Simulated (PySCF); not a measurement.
# C2H5OPSi: results and run times by method

C2H5OPSi (SMILES O=C=PC[SiH3]) has 10 atoms, and is taken here as neutral and with spin multiplicity 1. An NMR calculation at the PBE0/pcSseg-1 level (124 basis functions) needed 10 s in PySCF, on 1 thread of an Intel Xeon Platinum 8488C (Sapphire Rapids).

Neighbour distances include: C–P 1.68 to 1.88 Å, Si–C 1.89 Å, C–O 1.16 Å, Si–H 1.49 to 1.50 Å. NMR calculations, computed with PySCF 2.14.0 (with in-house routines). Settings: density fitting. Hardware for each run: 1 thread of an Intel Xeon Platinum 8488C (Sapphire Rapids).
- PBE0 (pcSseg-1, 124 functions; continuum solvent, tetrahydrofuran): 10 s; mean C shielding 82.6 ppm, mean H shielding 28.50 ppm, HOMO–LUMO gap 4.61 eV
- mPW1PW91 (pcSseg-2, 264 functions): 33 s; mean C shielding 77.6 ppm, mean H shielding 28.60 ppm, HOMO–LUMO gap 4.52 eV

No cost ratio is given, since the runs differ in settings.

Times are wall-clock times, each measured once on a host shared with other jobs, which makes it rough. Results belong to these settings; their convergence is not shown here.
